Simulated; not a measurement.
# The cost of calculations on SiNH4Cl

SiNH4Cl has 7 atoms, and is taken here as neutral and with spin multiplicity 1. A geometry optimisation at the B3LYP-D4/def2-SVP level (70 basis functions) took 72 s, on 1 thread of an Arm Neoverse V2. Every run below took under five minutes.

Neighbour distances at the start: Si–Cl 2.14 Å, Si–N 1.72 Å, N–H 1.02 Å, H–H 0.72 Å. No bond of normal length joins SiNH2Cl and H2, which come within 2.66 Å. Geometry optimisation, run with an electronic-structure code. Settings: def2-SVP (70 functions). B3LYP-D4 took 72 s on 1 thread of an Arm Neoverse V2. Result: energy −806.63640 hartree, dipole 2.66 D.

Neighbour distances at the start: Si–Cl 2.14 Å, Si–N 1.73 Å, N–H 1.02 to 1.03 Å, H–H 0.72 Å. No bond of normal length joins SiNH2Cl and H2, which come within 2.66 Å. Geometry optimisation, run with an electronic-structure code. Settings: def2-SVP (70 functions). PBE-D4 took 21 s on 1 thread of an AMD EPYC 9R45 (Zen 5). Result: energy −806.18494 hartree, dipole 2.65 D.

The B3LYP-D4 run was launched with `dft run input.yaml --threads 1 --pin off --max-ram 2048MiB --backend cpu --events-out ev --progress --plain --runs-dir out`.

Each time is the wall time of a single run on a host shared with other jobs, which makes it rough. The program was a development build of December 2026, and later builds may differ in speed. Unless noted, its times include a search for a lower state from other starts. Results belong to these settings; their convergence is not shown here.
